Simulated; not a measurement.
# C6H14N2Si at 3 levels of theory: results, times and hardware

C6H14N2Si has 23 atoms, and is taken here with a charge of +1 and with spin multiplicity 2. A run at the PBE0-D4/def2-TZVP level (369 basis functions) needed 41 s, on 4 threads of an Arm Neoverse V2.

Neighbour distances include: Si–N 1.74 Å, Si–C 1.89 Å, C–N 1.45 Å, C–C 1.35 Å. Single points, computed with an electronic-structure code. Settings: def2-TZVP (369 functions); unrestricted; no search from other starts. Each run used 4 threads of an Arm Neoverse V2.

| Method | Energy (hartree) | Wall time | Notes |
| --- | --- | --- | --- |
| PBE-D4 | −635.33425 | 12 s | started from an earlier run |
| HF | −633.07170 | 1.7 min | started from an earlier run |
| PBE0-D4 | −635.38391 | 41 s |  |

No ratio to PBE-D4 is drawn for PBE0-D4, since the runs differ in settings.

The PBE0-D4 run was launched with `dft run in.yaml --threads 4 --pin off --events-out ev --progress --plain --max-ram 6963MiB`.

Each time is the wall time of a single run on a host shared with other jobs, which makes it rough. The times of the program are those of a development build of December 2026. Results belong to these settings; their convergence is not shown here.
